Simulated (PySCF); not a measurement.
# The cost of calculations on C4H2BF5

C4H2BF5 (SMILES FB(F)C#CCC(F)(F)F) has 12 atoms, and is taken here as neutral and with spin multiplicity 1. A TDDFT calculation at the PBE0/def2-SVPD level (231 basis functions) finished in 57 s in PySCF, on 1 thread of an Arm Neoverse V2. Every run below took under a minute.

Neighbour distances include: C–F 1.34 Å, B–F 1.31 to 1.32 Å, C–C 1.21 to 1.52 Å, B–C 1.52 Å. TDDFT calculations with polarisability and fields on a grid, run with PySCF 2.14.0 (with in-house routines). Settings: def2-SVPD (231 functions); density fitting. Each one ran with 1 thread of an Arm Neoverse V2.

| Method | Lowest singlet excitation (eV) | HOMO–LUMO gap (eV) | Wall time | Notes |
| --- | --- | --- | --- | --- |
| BP86 | 5.18 | 5.13 | 50 s | 3 singlets and 5 triplets |
| PBE0 | 5.40 | 7.35 | 57 s | 6 singlets and 2 triplets |

No cost ratio is given, since the runs differ in settings.

Times are wall-clock times, each measured once on a shared host, where other jobs can slow it. Results belong to these settings; their convergence is not shown here.
